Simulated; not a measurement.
# The cost of calculations on SnPH7O

SnPH7O has 10 atoms, and is taken here as neutral and with spin multiplicity 1. A geometry optimisation at the PBE0-D4/def2-SVP level (93 basis functions) needed 86 s, on 2 threads of an Arm Neoverse V1.

Neighbour distances at the start: Sn–O 1.99 Å, Sn–H 1.71 to 1.73 Å, P–H 1.42 to 1.43 Å, O–H 0.96 Å. No bond of normal length joins SnH4O and PH3, which come within 1.87 Å. Geometry optimisation, run with an electronic-structure code. Settings: def2-SVP (93 functions); core potential. PBE0-D4 took 86 s on 2 threads of an Arm Neoverse V1. Result: energy −634.66295 hartree, dipole 2.71 D.

Neighbour distances at the start: Sn–O 1.99 Å, Sn–H 1.72 to 1.74 Å, P–H 1.43 to 1.44 Å, O–H 0.98 Å. No bond of normal length joins SnH4O and PH3, which come within 2.21 Å. Geometry optimisation, computed with an electronic-structure code. Settings: def2-SVP (93 functions); core potential. PBE took 34 s on 2 threads of an Arm Neoverse V1. Result: energy −634.61026 hartree, dipole 2.83 D.

The PBE0-D4 run was launched with `dft run input.yaml --threads 2 --pin off --max-ram 3072MiB --backend cpu --events-out ev --progress --plain --runs-dir out`.

Times are wall-clock times, each measured once on a shared host, where other jobs can slow it. The times of the program are those of a development build of December 2026. Unless noted, its times include a search for a lower state from other starts. The results hold for the settings shown, and need not be converged.
